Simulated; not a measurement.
# The cost of calculations on TiSi47C48

The system is a supercell of composition TiSi47C48. A run at the HSE06 level (96 atoms, 1×1×1 shifted k mesh) needed 11 s, on one NVIDIA H100 GPU and 4 threads of an AMD EPYC 7R13 (Zen 3), building on an earlier run. Every run below took under a minute.

Cell: 96 atoms, edges of 10.718, 10.718 and 10.129 Å, angles of 90°, 90° and 120°, 10.50 Å³ per atom. Single points with forces, run with an electronic-structure code. Settings: no spin polarisation. Each run used one NVIDIA H100 GPU and 4 threads of an AMD EPYC 7R13 (Zen 3).
- PBE (plane waves to 420 eV with PAW (an earlier set); 2×2×2 shifted mesh; started from an earlier run; also populations and analysis of states): 5.9 s; gap 2.41 eV, largest force 0.049 eV/Å
- r²SCAN (plane waves to 500 eV with PAW (an earlier set); 1×1×1 shifted mesh): 2.2 s; gap 2.90 eV, largest force 0.061 eV/Å
- HSE06 (plane waves to 420 eV with PAW (an earlier set); 1×1×1 shifted mesh; started from an earlier run; also populations and analysis of states): 11 s; gap 3.68 eV, largest force 0.107 eV/Å

No ratio to PBE is drawn for r²SCAN or HSE06, since the runs differ in settings.

Each time is the wall time of a single run on a shared host, where other jobs can slow it. Other jobs may have used the GPU too. The program was a development build of December 2026, and later builds may differ in speed. Gaps lie between the cell's highest filled and lowest empty level on the k mesh. The results hold for the settings shown, and need not be converged.
